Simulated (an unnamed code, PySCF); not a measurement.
# What r²SCAN and CCSD(T) cost for C3H8N2SSi2

C3H8N2SSi2 (SMILES [SiH3]N([SiH3])c1cnsc1) has 16 atoms, and is taken here as neutral and with spin multiplicity 1. A run at the CCSD(T)/def2-SVP level (164 basis functions) took 56 s in the unnamed code, on 4 threads of an Arm Neoverse V1.

Neighbour distances include: N–S 1.67 Å, C–S 1.72 Å, Si–N 1.77 Å, C–N 1.31 to 1.41 Å. Single points, run with the unnamed code. Each one ran with 4 threads of an Arm Neoverse V1.

| Method | Basis | Energy (hartree) | Correlation energy (hartree) | Wall time | Notes |
| --- | --- | --- | --- | --- | --- |
| MP2 | def2-TZVPP (393 functions) | −1203.99123 | −1.31236 | 20 s | 20 frozen orbitals |
| CCSD(T) | def2-SVP (164 functions) | −1203.23685 | −1.16847 | 56 s | 20 frozen orbitals |

No cost ratio is given, since the runs differ in settings.

Another geometry was used too. Neighbour distances include: N–S 1.63 Å, C–S 1.71 Å, Si–N 1.75 Å, C–N 1.30 to 1.38 Å. NMR calculation, run with PySCF 2.14.0 (with in-house routines). Settings: pcSseg-1 (197 functions); density fitting; WP04. Result: mean C shielding 27.6 ppm, mean H shielding 26.96 ppm, HOMO–LUMO gap 4.65 eV.

Neighbour distances include: N–S 1.63 Å, C–S 1.71 Å, Si–N 1.75 Å, C–N 1.30 to 1.38 Å. Single point, computed with the unnamed code. Settings: def2-SVP (164 functions); no search from other starts. r²SCAN-D4 took 3.3 s on 4 threads of an Arm Neoverse V1. Result: energy −1205.13346 hartree.

The CCSD(T)/def2-SVP run was launched with `dft run input.yaml --threads 4 --pin off --max-ram 7830MiB --events-out events.jsonl --progress --plain --runs-dir runs`.

Times are wall-clock times, each measured once on a shared host, where other jobs can slow it. The times of the unnamed code are those of a development build of December 2026. Unless noted, its times include a search for a lower state from other starts. The results hold for the settings shown, and need not be converged.
